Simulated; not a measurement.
# The cost of calculations on C28H26F4O3S

C28H26F4O3S has 62 atoms, and is taken here with a charge of −1 and with spin multiplicity 2. A run at the B2PLYP/def2-SVP level (638 basis functions) finished in 28 s, on one NVIDIA H100 GPU and 2 threads of an AMD EPYC 7R13 (Zen 3), building on an earlier run. Every run below took under a minute.

Neighbour distances include: S–O 1.47 to 1.65 Å, C–S 1.91 Å, C–F 1.35 to 1.38 Å, C–O 1.48 Å. Single points, run with an electronic-structure code. Settings: def2-SVP (638 functions); unrestricted; no search from other starts; density fitting. Hardware for each run: one NVIDIA H100 GPU and 2 threads of an AMD EPYC 7R13 (Zen 3).
- PBE-D4 (started from an earlier run): 22 s; energy −2102.36365 hartree
- HF (also forces): 27 s; energy −2093.69657 hartree
- PBE0-D4: 24 s; energy −2102.47497 hartree
- B2PLYP (40 frozen orbitals; started from an earlier run): 28 s; energy −2102.55244 hartree

No ratio to PBE-D4 is drawn for PBE0-D4 or B2PLYP, because of different settings or a start from an earlier run. The highest filled level lies above zero in at least one run, where the extra charge is then held only by the finite basis. ⟨S²⟩ of the unrestricted determinant reaches 1.93, against 0.75 for a pure spin state. A busy host probably lengthened these runs.

The B2PLYP run was launched with `dft run in.yaml --threads 2 --pin off --events-out ev --progress --plain --max-ram 32768MiB --backend cuda --devices 0, --max-vram 18GiB`.

Times are wall-clock times, each measured once on a host shared with other jobs, which makes it rough. Other jobs may have used the GPU too. The times of the program are those of a development build of December 2026. Results belong to these settings; their convergence is not shown here.
